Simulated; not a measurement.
# MoOCl3F at 2 levels of theory: results, times and hardware

MoOCl3F has 6 atoms, and is taken here with a charge of +1 and with spin multiplicity 2. A run at the BHLYP/x2c-TZVPPall level (267 basis functions) needed 91 s, on 4 threads of an Arm Neoverse V1. Every run below took under five minutes.

Neighbour distances: Mo–Cl 2.27 Å, Mo–F 1.85 Å, Mo–O 1.64 Å. Single points with forces, computed with an electronic-structure code. Settings: unrestricted. Hardware for each run: 4 threads of an Arm Neoverse V1.

| Method | Basis | Energy (hartree) | Wall time | Notes |
| --- | --- | --- | --- | --- |
| BHLYP | x2c-TZVPPall (267 functions) | −5608.32826 | 91 s |  |
| CAM-B3LYP-D4 | def2-mTZVP (142 functions) | −1623.67744 | 21 s | core potential |

No ratio is drawn from the two times, since the runs differ in settings.

The BHLYP/x2c-TZVPPall run was launched with `dft run in.yaml --threads 4 --pin off --events-out ev --progress --plain --max-ram 10444MiB`.

Each time is the wall time of a single run on a host shared with other jobs, which makes it rough. The times of the program are those of a development build of December 2026. Unless noted, its times include a search for a lower state from other starts. The results hold for the settings shown, and need not be converged.
